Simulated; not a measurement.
# Li9 at 3 levels of theory: results, times and hardware

Li9 has 9 atoms, and is taken here with a charge of −1 and with spin multiplicity 3, which need not be its ground state. A run at the PBE0/def2-TZVPD level (153 basis functions) needed 20 s, on 4 threads of an Arm Neoverse V1. Every run below took under a minute.

Neighbour distances: Li–Li 2.54 to 2.94 Å. Single points, run with an electronic-structure code. Settings: def2-TZVPD (153 functions); unrestricted; no search from other starts. Hardware for each run: 4 threads of an Arm Neoverse V1.
- PBE (started from an earlier run): 38 s; energy −67.49841 hartree
- r²SCAN (started from an earlier run): 22 s; energy −67.64780 hartree
- PBE0: 20 s; energy −67.53136 hartree

No ratio to PBE is drawn for r²SCAN or PBE0, because of different settings or a start from an earlier run. The highest filled level lies above zero in at least one run, where the extra charge is then held only by the finite basis.

The PBE0 run was launched with `dft run in.yaml --threads 4 --pin off --events-out ev --progress --plain --max-ram 3916MiB`.

Times are wall-clock times, each measured once on a host shared with other jobs, which makes it rough. The times of the program are those of a development build of December 2026. Results belong to these settings; their convergence is not shown here.
